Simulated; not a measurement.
What HF and r²SCAN cost for C2H8B2Ca

C2H8B2Ca has 13 atoms, and is taken here as neutral and with spin multiplicity 1. A run at the r²SCAN-D4/def2-SVP level (120 basis functions) finished in 3.0 s, on 2 threads of an Arm Neoverse V2. Every run below took under ten seconds.

Neighbour distances include: Ca–C 3.15 Å, Ca–B 2.28 to 2.36 Å, B–C 1.62 Å, B–B 1.63 Å. Single points, run with an electronic-structure code. Each one ran with 2 threads of an Arm Neoverse V2.

Method     Basis                     Energy (hartree)  Wall time  Notes
r²SCAN-D4  def2-SVP (120 functions)  −807.94973        3.0 s      no search from other starts
HF         STO-3G (41 functions)     −798.09633        0.18 s

No cost ratio is given, since the runs differ in settings.

The r²SCAN-D4/def2-SVP run was launched with:
    dft run input.yaml --threads 2 --pin off --max-ram 4350MiB --events-out events.jsonl --progress --plain --runs-dir runs

Times are wall-clock times, each measured once on a host shared with other jobs, which makes it rough. The times of the program are those of a development build of December 2026. Unless noted, its times include a search for a lower state from other starts. The results hold for the settings shown, and need not be converged.
